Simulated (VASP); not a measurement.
# What PBE and PBE0 cost for LiGeO3

The system is a crystal of composition LiGeO3. A run at the PBE0 level (5 atoms, 3×3×3 k mesh) needed 4.6 min in VASP, with 1 MPI rank on an Intel Xeon Platinum 8488C (Sapphire Rapids). Every run below took under five minutes.

Cell: 5 atoms, space group Pm-3m, edges of 3.674 Å, angles of 90°, 9.92 Å³ per atom. Single points, run with VASP 6.6.1. Settings: no spin polarisation.

| Method | Basis | k mesh | Gap (eV) | Pressure (GPa) | Wall time | Hardware |
| --- | --- | --- | --- | --- | --- | --- |
| PBE | PAW (Ge_d, Li_sv, O), 750 eV | 9×9×9 | none | 7.7 | 1.9 min | 1 MPI rank, AMD EPYC 7R13 (Zen 3) |
| PBE0 | PAW (Ge_d, Li_sv, O), 650 eV | 3×3×3 | none | 0.1 | 4.6 min | 1 MPI rank, Intel Xeon Platinum 8488C (Sapphire Rapids) |

No ratio is drawn from the two times, since the runs differ in hardware and settings. The time of PBE0 includes a first step with PBE, which took 6.4 s. A busy host probably lengthened the run of PBE.

Each step of the PBE0 run was launched with `mpirun -np 1 vasp_std > vasp.out`.

Each time is the wall time of a single run on a shared host, where other jobs can slow it. The 3×3×3 mesh is coarse, and a denser one would cost more. Results belong to these settings; their convergence is not shown here.
